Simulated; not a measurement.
# What HF and r²SCAN cost for C5H4N4

C5H4N4 (SMILES C#Cc1n[nH]c(N=C)n1) has 13 atoms, and is taken here as neutral and with spin multiplicity 1. A run at the r²SCAN-D4/def2-SVP level (146 basis functions) took 1.8 s, on 4 threads of an Arm Neoverse V2. Every run below took under ten seconds.

Neighbour distances include: N–N 1.33 Å, C–N 1.26 to 1.37 Å, C–C 1.20 to 1.41 Å, N–H 1.01 Å. Single points, run with an electronic-structure code. Each run used 4 threads of an Arm Neoverse V2.

| Method | Basis | Energy (hartree) | Wall time | Notes |
| --- | --- | --- | --- | --- |
| r²SCAN-D4 | def2-SVP (146 functions) | −411.30581 | 1.8 s | no search from other starts |
| HF | STO-3G (49 functions) | −404.15249 | 0.20 s |  |

No cost ratio is given, since the runs differ in settings.

The r²SCAN-D4/def2-SVP run was launched with `dft run input.yaml --threads 4 --pin off --max-ram 7830MiB --events-out events.jsonl --progress --plain --runs-dir runs`.

Each time is the wall time of a single run on a shared host, where other jobs can slow it. The program was a development build of December 2026, and later builds may differ in speed. Unless noted, its times include a search for a lower state from other starts. Results belong to these settings; their convergence is not shown here.
